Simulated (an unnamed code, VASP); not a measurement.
# What r²SCAN cost for Ba2Ti3O8

The system is a slab of composition Ba2Ti3O8. A relaxation of the atoms at the r²SCAN level (13 atoms, 8×8×1 k mesh) finished in 80 s in the unnamed code, on 4 threads of an Intel Xeon 6975P-C (Granite Rapids).

Starting cell: 13 atoms, edges of 3.994, 3.994 and 21.989 Å, angles of 90°. Relaxation of the atoms, computed with the unnamed code. Further output: fields on a grid. Settings: plane waves to 500 eV with PAW (an earlier set); an 8×8×1 k mesh; no spin polarisation. r²SCAN took 80 s on 4 threads of an Intel Xeon 6975P-C (Granite Rapids). Result: gap 1.20 eV.

Another structure of this composition, at the start: 13 atoms, edges of 3.970, 3.970 and 22.940 Å, angles of 90°. Relaxation of the atoms, computed with VASP 6.6.1. Settings: plane waves to 520 eV with PAW (Ba_sv, O, Ti_sv); a 7×7×1 k mesh; no spin polarisation. PBEsol result: gap 0.92 eV.

The r²SCAN run was launched with `dft run input.yaml --threads 4 --pin off --max-ram 12288MiB --backend cpu --events-out ev --progress --plain --runs-dir out`.

Each time is the wall time of a single run on a shared host, where other jobs can slow it. The unnamed code was a development build of December 2026, and later builds may differ in speed. Gaps lie between the cell's highest filled and lowest empty level on the k mesh. Results belong to these settings; their convergence is not shown here.
